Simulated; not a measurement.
# The cost of calculations on GaGeNH3F

GaGeNH3F (SMILES [NH2][Ge-]([F])[GaH+]) has 7 atoms, and is taken here as neutral and with spin multiplicity 1. A run at the r²SCAN-D4/def2-SVP level (107 basis functions) took 1.0 s, on 2 threads of an Intel Xeon 6975P-C (Granite Rapids). Every run below took under ten seconds.

Neighbour distances include: Ga–Ge 2.88 Å, Ge–F 1.94 Å, Ge–N 1.81 Å, Ga–H 1.89 Å. Single points, computed with an electronic-structure code. Each run used 2 threads of an Intel Xeon 6975P-C (Granite Rapids).

| Method | Basis | Energy (hartree) | HOMO–LUMO gap (eV) | Wall time | Notes |
| --- | --- | --- | --- | --- | --- |
| r²SCAN-D4 | def2-SVP (107 functions) | −4157.55238 | 2.58 | 1.0 s | no search from other starts |
| HF | STO-3G (49 functions) | −4106.02379 | – | 0.82 s |  |

No cost ratio is given, since the runs differ in settings.

The r²SCAN-D4/def2-SVP run was launched with `dft run input.yaml --threads 2 --pin off --max-ram 4350MiB --events-out events.jsonl --progress --plain --runs-dir runs`.

Each time is the wall time of a single run on a host shared with other jobs, which makes it rough. The times of the program are those of a development build of December 2026. Unless noted, its times include a search for a lower state from other starts. Results belong to these settings; their convergence is not shown here.
